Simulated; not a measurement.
# How long does PBE0 take for C13H10N2?

C13H10N2 has 25 atoms, and is taken here with a charge of +1 and with spin multiplicity 2. A run at the PBE0-D4/def2-SVP level (260 basis functions) took 19 s, on 4 threads of an Arm Neoverse V1, building on an earlier run.

Neighbour distances: C–N 1.17 to 1.34 Å, C–C 1.36 to 1.55 Å, C–H 1.09 to 1.10 Å. Single points, computed with an electronic-structure code. Settings: def2-SVP (260 functions); unrestricted; no search from other starts; started from an earlier run. Each run used 4 threads of an Arm Neoverse V1.
- PBE-D4: 13 s; energy −609.37511 hartree
- PBE0-D4: 19 s; energy −609.40710 hartree

No ratio is drawn from the two times, because of a start from an earlier run.

Neighbour distances at the start: C–N 1.17 to 1.34 Å, C–C 1.34 to 1.55 Å, C–H 1.09 to 1.10 Å. Geometry optimisation, run with an electronic-structure code. Settings: def2-SVP (260 functions); unrestricted; no search from other starts. r²SCAN-D4 took 1.7 min on 4 threads of an Arm Neoverse V1. Result: energy −609.74855 hartree.

The PBE0-D4 run was launched with `dft run in.yaml --threads 4 --pin off --events-out ev --progress --plain --max-ram 6963MiB`.

Times are wall-clock times, each measured once on a shared host, where other jobs can slow it. The times of the program are those of a development build of December 2026. The results hold for the settings shown, and need not be converged.
